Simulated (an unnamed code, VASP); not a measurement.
# What HSE06 cost for CaZnTe2

The system is a crystal of composition CaZnTe2. A run at the HSE06 level (4 atoms, 4×4×2 k mesh) finished in 17 s in the unnamed code, on 4 threads of an Arm Neoverse V2.

Cell: 4 atoms, space group P4/mmm, edges of 4.311, 4.311 and 6.158 Å, angles of 90°, 28.62 Å³ per atom. Single points with forces and stress, computed with the unnamed code. Settings: no spin polarisation. Hardware for each run: 4 threads of an Arm Neoverse V2.

| Method | Basis | k mesh | Gap (eV) | Pressure (GPa) | Wall time | Notes |
| --- | --- | --- | --- | --- | --- | --- |
| r²SCAN | PAW, 500 eV | 4×4×4 | none | 0.1 | 3.2 s | also fields on a grid |
| HSE06 | PAW, 420 eV | 4×4×2 | none | 0.2 | 17 s |  |

No ratio is drawn from the two times, since the runs differ in settings.

The cell is the same as above. Single point with forces, stress, populations and fields on a grid, computed with VASP 6.6.1. Settings: plane waves to 500 eV with PAW (Ca_sv, Te, Zn); a 6×6×4 k mesh; noncollinear spin; PBE+SOC with 1 MPI rank on an Intel Xeon Platinum 8488C (Sapphire Rapids). Result: pressure 0.9 GPa.

The HSE06 run was launched with `dft run input.yaml --threads 4 --pin off --max-ram 3686MiB --backend cpu --events-out ev --progress --plain --runs-dir out`.

Each time is the wall time of a single run on a host shared with other jobs, which makes it rough. The unnamed code was a development build of December 2026, and later builds may differ in speed. The 4×4×2 mesh is coarse, and a denser one would cost more. The results hold for the settings shown, and need not be converged.
